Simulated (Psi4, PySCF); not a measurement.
# BNH5O: results and run times by method

BNH5O (SMILES N[BH2-]O) has 8 atoms, and is taken here with a charge of −1 and with spin multiplicity 1.

Neighbour distances include: B–O 1.50 Å, B–N 1.55 Å, O–H 0.96 Å, N–H 1.02 Å. Single points, run with Psi4 1.11.

| Method | Basis | Energy (hartree) | Correlation energy (hartree) | HOMO–LUMO gap (eV) | Wall time | Hardware | Notes |
| --- | --- | --- | --- | --- | --- | --- | --- |
| SVWN5 | 6-31+G* (64 functions) | −156.58481 | – | 2.73 | 6.9 s | 1 thread, Intel Xeon Platinum 8581C (Emerald Rapids) | also forces |
| VSXC | 6-311G(2df,2pd) (160 functions) | −157.99860 | – | 4.61 | 14 s | 1 thread, Intel Xeon Platinum 8581C (Emerald Rapids) | density fitting |
| r²SCAN | 6-31G (37 functions) | −157.72491 | – | 6.13 | 14 s | 1 thread, Intel Xeon Platinum 8581C (Emerald Rapids) | also forces |
| HF | def2-SVP (67 functions) | −156.80904 | – | 13.78 | 1.4 s | 1 thread, Intel Xeon Platinum 8581C (Emerald Rapids) |  |
| B3LYP | 6-31G* (52 functions) | −157.86608 | – | 7.21 | 7.8 s | 1 thread, Intel Xeon 6975P-C (Granite Rapids) |  |
| PBE0 | def2-SVP (67 functions) | −157.57700 | – | 7.13 | 11 s | 1 thread, Intel Xeon 6975P-C (Granite Rapids) |  |
| MP2 | cc-pVDZ (67 functions) | −157.41704 | −0.48090 | – | 1.6 s | 1 thread, Intel Xeon 6975P-C (Granite Rapids) | 3 frozen orbitals; density fitting; density fitting for correlation |

No ratio to SVWN5/6-31+G* is drawn for the higher levels, since the runs differ in hardware or settings. The highest filled level lies above zero in at least one run, where the extra charge is then held only by the finite basis.

The geometry is the same as above. Single point with forces, computed with PySCF 2.14.0. Settings: def2-SVPD (103 functions), CCSD (3 frozen orbitals), on 1 thread of an Arm Neoverse V2. Result: energy −157.37450 hartree, correlation energy −0.54175 hartree.

The CCSD/def2-SVPD run was launched with `OMP_NUM_THREADS=1 python calc.py`.

Each time is the wall time of a single run on a host shared with other jobs, which makes it rough. The results hold for the settings shown, and need not be converged.
